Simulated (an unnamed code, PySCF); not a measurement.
# The cost of calculations on C3H8SSi

C3H8SSi (SMILES C=C[SiH2]SC) has 13 atoms, and is taken here as neutral and with spin multiplicity 1. A run at the CCSD(T)/def2-SVP level (118 basis functions) finished in 13 s in the unnamed code, on 2 threads of an Arm Neoverse V1.

Neighbour distances include: Si–S 2.15 Å, C–S 1.84 Å, Si–C 1.87 Å, C–C 1.34 Å. Single points, computed with the unnamed code. Hardware for each run: 2 threads of an Arm Neoverse V1.
- MP2 (def2-TZVPP, 289 functions; 13 frozen orbitals): 9.0 s; energy −805.60083 hartree, correlation energy −0.80268 hartree
- CCSD(T) (def2-SVP, 118 functions; 13 frozen orbitals): 13 s; energy −805.15747 hartree, correlation energy −0.73321 hartree

No ratio is drawn from the two times, since the runs differ in settings.

Another geometry was used too. Neighbour distances include: Si–S 2.15 Å, C–S 1.82 Å, Si–C 1.88 Å, C–C 1.32 Å. NMR calculation with field gradients, run with PySCF 2.14.0 (with in-house routines). Settings: 3-21G (69 functions); density fitting; PBE0. Result: mean C shielding 124.7 ppm, mean H shielding 28.94 ppm, HOMO–LUMO gap 6.18 eV.

Neighbour distances include: Si–S 2.15 Å, C–S 1.82 Å, Si–C 1.88 Å, C–C 1.32 Å. Single point, run with the unnamed code. Settings: def2-SVP (118 functions); no search from other starts. r²SCAN-D4 took 2.8 s on 2 threads of an Arm Neoverse V1. Result: energy −806.38023 hartree.

The CCSD(T)/def2-SVP run was launched with `dft run input.yaml --threads 2 --pin off --max-ram 4350MiB --events-out events.jsonl --progress --plain --runs-dir runs`.

Each time is the wall time of a single run on a shared host, where other jobs can slow it. The times of the unnamed code are those of a development build of December 2026. Unless noted, its times include a search for a lower state from other starts. The results hold for the settings shown, and need not be converged.
